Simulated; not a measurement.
# BSb2 at 10 levels of theory: results, times and hardware

BSb2 has 3 atoms, and is taken here with a charge of −1 and with spin multiplicity 1. A run at the CCSD(T)/def2-TZVPPD level (149 basis functions) took 13 s, on 4 threads of an Arm Neoverse V2, building on an earlier run. Every run below took under a minute.

Neighbour distances: B–Sb 2.07 Å. Single points, computed with an electronic-structure code. Settings: no search from other starts. Each one ran with 4 threads of an Arm Neoverse V2.

| Method | Basis | Energy (hartree) | Correlation energy (hartree) | HOMO–LUMO gap (eV) | Wall time | Notes |
| --- | --- | --- | --- | --- | --- | --- |
| LDA | def2-TZVPD (149 functions) | −504.37762 | – | – | 1.9 s | core potential; started from an earlier run |
| PBE-D4 | def2-TZVPD (149 functions) | −505.33485 | – | – | 3.4 s | core potential; started from an earlier run |
| B97M-V | def2-TZVPD (149 functions) | −505.36970 | – | – | 19 s | core potential; started from an earlier run |
| r²SCAN-D4 | def2-TZVPD (149 functions) | −505.54281 | – | – | 8.0 s | core potential; started from an earlier run |
| HF | STO-3G (59 functions) | −12526.88373 | – | 5.58 | 0.40 s |  |
| BHLYP-D4 | def2-TZVPD (149 functions) | −505.22379 | – | 2.20 | 5.5 s | core potential; started from an earlier run |
| ωB97M-V | def2-TZVPD (149 functions) | −505.27372 | – | 4.23 | 24 s | core potential; started from an earlier run |
| ωB97X-V | def2-TZVPD (149 functions) | −505.30184 | – | 4.39 | 19 s | core potential; started from an earlier run |
| MP2 | def2-TZVPD (149 functions) | −503.97529 | −0.78693 | – | 4.0 s | 9 frozen orbitals; core potential; started from an earlier run |
| CCSD(T) | def2-TZVPPD (149 functions) | −503.99188 | −0.80351 | – | 13 s | 9 frozen orbitals; core potential; started from an earlier run |

No ratio to PBE-D4/def2-TZVPD is drawn for the higher levels, because of different settings or a start from an earlier run. The highest filled level lies above zero in at least one run, where the extra charge is then held only by the finite basis.

The CCSD(T)/def2-TZVPPD run was launched with `dft run in.yaml --threads 4 --pin off --events-out ev --progress --plain --max-ram 3916MiB`.

Times are wall-clock times, each measured once on a host shared with other jobs, which makes it rough. The program was a development build of December 2026, and later builds may differ in speed. The results hold for the settings shown, and need not be converged.
